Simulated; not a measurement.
# The cost of calculations on MgZrRh2

The system is a crystal of composition MgZrRh2. A relaxation of cell and atoms at the r²SCAN level (4 atoms, 12×12×12 k mesh) finished in 72 s, on 1 thread of an Arm Neoverse V2.

Starting cell: 4 atoms, space group Fm-3m, edges of 4.504 Å, angles of 60°, 16.15 Å³ per atom. Relaxations of cell and atoms, computed with an electronic-structure code. Settings: a 12×12×12 k mesh; no spin polarisation. Hardware for each run: 1 thread of an Arm Neoverse V2.
- PBE (plane waves to 420 eV with PAW): 29 s; relaxed volume 16.44 Å³/atom, no gap
- r²SCAN (plane waves to 500 eV with PAW): 72 s; relaxed volume 16.13 Å³/atom, no gap

No ratio is drawn from the two times, since the runs differ in settings.

The r²SCAN run was launched with `dft run input.yaml --threads 1 --pin off --max-ram 2560MiB --backend cpu --events-out ev --progress --plain --runs-dir out`.

Times are wall-clock times, each measured once on a shared host, where other jobs can slow it. The times of the program are those of a development build of December 2026. Results belong to these settings; their convergence is not shown here.
